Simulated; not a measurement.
# How long does CCSD(T) take for BH3Te?

BH3Te has 5 atoms, and is taken here as neutral and with spin multiplicity 1. A run at the CCSD(T)/def2-TZVPP level (123 basis functions) took 14 s, on 2 threads of an AMD EPYC 7R13 (Zen 3). Every run below took under a minute.

Neighbour distances: B–Te 2.23 Å, Te–H 1.65 to 1.72 Å, B–H 1.22 Å. Single points, run with an electronic-structure code. Settings: def2-TZVPP (123 functions); core potential. Hardware for each run: 2 threads of an AMD EPYC 7R13 (Zen 3).

| Method | Energy (hartree) | Correlation energy (hartree) | HOMO–LUMO gap (eV) | Wall time | Notes |
| --- | --- | --- | --- | --- | --- |
| PBE-D4 | −294.47971 | – | – | 1.2 s |  |
| r²SCAN-D4 | −294.61363 | – | – | 2.0 s |  |
| B3LYP-D4 | −294.63343 | – | – | 1.4 s |  |
| PBE0-D4 | −294.50021 | – | 3.39 | 1.4 s |  |
| ωB97M-V | −294.46982 | – | – | 4.3 s |  |
| CCSD(T) | −293.87833 | −0.60210 | – | 14 s | 5 frozen orbitals |

At the same numerical settings on the same kind of machine, r²SCAN-D4 took about 1.6 times as long as PBE-D4, ωB97M-V about 3.5 times and CCSD(T) about 11 times.

The CCSD(T) run was launched with `dft run in.yaml --threads 2 --pin off --events-out ev --progress --plain --max-ram 4352MiB`.

Each time is the wall time of a single run on a host shared with other jobs, which makes it rough. The program was a development build of December 2026, and later builds may differ in speed. Unless noted, its times include a search for a lower state from other starts. The results hold for the settings shown, and need not be converged.
